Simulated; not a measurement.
# The cost of calculations on Hf7N

The system is a crystal of composition Hf7N. A run at the r²SCAN level (8 atoms, 6×6×6 k mesh) finished in 79 s, on 1 thread of an AMD EPYC 7R43 (Zen 3). Every run below took under five minutes.

Cell: 8 atoms, space group R-3, edges of 5.532 Å, angles of 99.5°, 20.17 Å³ per atom. Single points with forces and stress, computed with an electronic-structure code. Settings: a 6×6×6 k mesh; no spin polarisation. Each run used 1 thread of an AMD EPYC 7R43 (Zen 3).

| Method | Basis | Gap (eV) | Pressure (GPa) | Largest force (eV/Å) | Wall time |
| --- | --- | --- | --- | --- | --- |
| PBE | PAW, 420 eV | none | 0.0 | 0.011 | 40 s |
| r²SCAN | PAW, 500 eV | none | −1.3 | 0.099 | 79 s |

No cost ratio is given, since the runs differ in settings.

The r²SCAN run was launched with `dft run input.yaml --threads 1 --pin off --max-ram 2560MiB --backend cpu --events-out ev --progress --plain --runs-dir out`.

Each time is the wall time of a single run on a host shared with other jobs, which makes it rough. The program was a development build of December 2026, and later builds may differ in speed. The results hold for the settings shown, and need not be converged.
